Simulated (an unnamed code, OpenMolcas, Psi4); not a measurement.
# CdH2SO: results and run times by method

CdH2SO (SMILES [OH][Cd][SH]) has 5 atoms, and is taken here as neutral and with spin multiplicity 1. A run at the CCSD(T)/def2-TZVPP level (157 basis functions) needed 8.5 s in the unnamed code, on 4 threads of an Intel Xeon 6975P-C (Granite Rapids).

Neighbour distances: Cd–S 2.32 Å, Cd–O 1.97 Å, S–H 1.34 Å, O–H 0.96 Å. Single points, computed with the unnamed code. Settings: core potential.

| Method | Basis | Energy (hartree) | Correlation energy (hartree) | HOMO–LUMO gap (eV) | Wall time | Hardware | Notes |
| --- | --- | --- | --- | --- | --- | --- | --- |
| BLYP-D4 | def2-TZVPP (157 functions) | −642.42322 | – | 3.77 | 0.50 s | 4 threads, Intel Xeon 6975P-C (Granite Rapids) |  |
| revPBE-D4 | def2-TZVPP (157 functions) | −642.43281 | – | 3.94 | 0.50 s | 4 threads, Intel Xeon 6975P-C (Granite Rapids) |  |
| B97M-V | def2-TZVPP (157 functions) | −642.33654 | – | 4.30 | 1.8 s | 4 threads, Intel Xeon 6975P-C (Granite Rapids) |  |
| r²SCAN-D4 | def2-TZVPP (157 functions) | −642.46364 | – | – | 4.0 s | 2 threads, Arm Neoverse V2 |  |
| BHLYP-D4 | def2-TZVPP (157 functions) | −642.33785 | – | 7.74 | 0.65 s | 4 threads, Intel Xeon 6975P-C (Granite Rapids) |  |
| HSE06-D4 | def2-TZVPP (157 functions) | −642.23196 | – | 5.19 | 0.75 s | 4 threads, Intel Xeon 6975P-C (Granite Rapids) |  |
| PBE0-D4 | def2-TZVPP (157 functions) | −642.24377 | – | 5.96 | 0.65 s | 4 threads, Intel Xeon 6975P-C (Granite Rapids) |  |
| PBE-QIDH | def2-TZVPP (157 functions) | −642.10004 | – | – | 1.2 s | 4 threads, Intel Xeon 6975P-C (Granite Rapids) | 6 frozen orbitals |
| MP2 | def2-QZVPP (275 functions) | −641.78346 | −1.26232 | – | 2.5 s | 4 threads, Intel Xeon 6975P-C (Granite Rapids) | 6 frozen orbitals |
| RPA@PBE | def2-TZVPP (157 functions) | −642.07331 | −1.62335 | – | 1.1 s | 4 threads, Intel Xeon 6975P-C (Granite Rapids) | 6 frozen orbitals |
| CCSD(T) | def2-TZVPP (157 functions) | −641.66514 | −1.16358 | – | 8.5 s | 4 threads, Intel Xeon 6975P-C (Granite Rapids) | 6 frozen orbitals |

At the same numerical settings on the same kind of machine, PBE-QIDH/def2-TZVPP took about 0.71 times as long as B97M-V/def2-TZVPP, RPA@PBE/def2-TZVPP about 0.66 times and CCSD(T)/def2-TZVPP about 4.9 times. A ratio under one can come from fewer iterations or a quieter host. No ratio to B97M-V/def2-TZVPP is drawn for the other higher levels, because of different settings or a very short run.

Another geometry was used too. Neighbour distances: Cd–S 2.36 Å, Cd–O 1.95 Å, S–H 1.33 Å, O–H 0.96 Å. Single points, run with OpenMolcas 26.06. Each run used 1 thread of an Arm Neoverse V1.

| Method | Basis | Energy (hartree) | Correlation energy (hartree) | HOMO–LUMO gap (eV) | Dipole (D) | Notes |
| --- | --- | --- | --- | --- | --- | --- |
| SVWN5 | STO-3G (43 functions) | −5875.26443 | – | 1.69 | 2.96 | also forces |
| HF | def2-SVP (73 functions) | −640.18863 | – | 8.96 | 5.75 | core potential; also forces |
| PBE0 | def2-SVP (73 functions) | −641.92594 | – | 3.81 | 4.27 | core potential; also forces |
| MP2 | def2-SVP (73 functions) | −640.88532 | −0.69669 | – | – | 6 frozen orbitals; core potential |

Neighbour distances: Cd–S 2.32 Å, Cd–O 1.97 Å, S–H 1.34 Å, O–H 0.96 Å. Single points, run with Psi4 1.11. Settings: density fitting; core potential. Each run used 2 threads of an Intel Xeon Platinum 8375C (Ice Lake).

| Method | Basis | Energy (hartree) | Correlation energy (hartree) | HOMO–LUMO gap (eV) | Dipole (D) | Notes |
| --- | --- | --- | --- | --- | --- | --- |
| PBE-D4 | def2-TZVPP (157 functions) | −642.22628 | – | 3.90 | 1.41 |  |
| r²SCAN-D4 | def2-TZVPP (157 functions) | −642.46359 | – | 4.42 | 1.46 |  |
| B3LYP-D4 | def2-TZVPP (157 functions) | −642.54969 | – | 5.40 | 1.47 |  |
| MP2 | def2-QZVPP (275 functions) | −641.78319 | −1.26209 | – | – | 6 frozen orbitals; density fitting for correlation |
| CCSD(T) | def2-TZVPP (157 functions) | −641.66569 | −1.16417 | – | – | 6 frozen orbitals; density fitting for correlation |

No ratio to PBE-D4/def2-TZVPP is drawn for the higher levels, since the runs differ in settings.

Neighbour distances at the start: Cd–S 2.36 Å, Cd–O 1.95 Å, S–H 1.33 Å, O–H 0.96 Å. Geometry optimisations, computed with the unnamed code. Settings: core potential.

| Method | Basis | Energy (hartree) | Dipole (D) | Wall time | Hardware |
| --- | --- | --- | --- | --- | --- |
| r²SCAN-D4 | def2-SVP (73 functions) | −642.18348 | 1.67 | 70 s | 1 thread, Intel Xeon at 2.7 GHz |
| PBE0-D4 | def2-TZVP (120 functions) | −642.23947 | 1.58 | 32 s | 2 threads, Arm Neoverse V2 |

No ratio is drawn from the two times, since the runs differ in hardware and settings.

The CCSD(T)/def2-TZVPP (unnamed code) run was launched with `dft run in.yaml --threads 4 --pin off --events-out ev --progress --plain --max-ram 10444MiB`.

Each time is the wall time of a single run on a shared host, where other jobs can slow it. The times of the unnamed code are those of a development build of December 2026. Unless noted, its times include a search for a lower state from other starts. The results hold for the settings shown, and need not be converged.
